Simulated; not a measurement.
# In3Al13N16: results and run times by method

The system is a periodic cell of composition In3Al13N16. A run at the HSE06 level (96 atoms, 1×1×1 k mesh) took 5.1 min, on 7 threads of an Arm Neoverse V2.

Cell: 96 atoms, space group P1, edges of 9.556, 11.046 and 10.267 Å, angles of 90°, 11.29 Å³ per atom. Single point with forces, populations and analysis of states, run with an electronic-structure code. Settings: plane waves to 420 eV with PAW; a 1×1×1 k mesh; no spin polarisation. HSE06 took 5.1 min on 7 threads of an Arm Neoverse V2. Result: gap 4.01 eV, largest force 0.182 eV/Å.

Starting cell: 96 atoms, space group P1, edges of 9.583, 11.065 and 10.245 Å, angles of 90°, 11.32 Å³ per atom. Relaxation of the atoms and part of the cell, run with an electronic-structure code. Further output: populations. Settings: plane waves to 420 eV with PAW; a 1×1×1 shifted k mesh; no spin polarisation; symmetry off. PBEsol took 86 s on 7 threads of an Arm Neoverse V2. Result: relaxed volume 11.29 Å³/atom, gap 3.45 eV.

Each time is the wall time of a single run on a host shared with other jobs, which makes it rough. The program was a development build of December 2026, and later builds may differ in speed. Gaps are read on the k mesh, which can miss the band edges. The results hold for the settings shown, and need not be converged.
